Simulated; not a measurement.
# What HF and r²SCAN cost for C4Li

C4Li (SMILES [C]12[Li]34[C]5[C]13[C]254) has 5 atoms, and is taken here as neutral and with spin multiplicity 2. A run at the r²SCAN-D4/def2-SVP level (65 basis functions) finished in 3.6 s, on 1 thread of an AMD EPYC 7R43 (Zen 3). Every run below took under ten seconds.

Neighbour distances: C–C 1.41 to 1.75 Å, Li–C 1.95 to 2.40 Å. Single points, run with an electronic-structure code. Settings: unrestricted. Hardware for each run: 1 thread of an AMD EPYC 7R43 (Zen 3).
- r²SCAN-D4 (def2-SVP, 65 functions; no search from other starts): 3.6 s; energy −159.41838 hartree
- HF (STO-3G, 25 functions): 0.89 s; energy −156.58447 hartree

No ratio is drawn from the two times, since the runs differ in settings. ⟨S²⟩ of the unrestricted determinant reaches 1.49, against 0.75 for a pure spin state.

The r²SCAN-D4/def2-SVP run was launched with `dft run input.yaml --threads 1 --pin off --max-ram 2610MiB --events-out events.jsonl --progress --plain --runs-dir runs`.

Each time is the wall time of a single run on a host shared with other jobs, which makes it rough. The program was a development build of December 2026, and later builds may differ in speed. Unless noted, its times include a search for a lower state from other starts. Results belong to these settings; their convergence is not shown here.
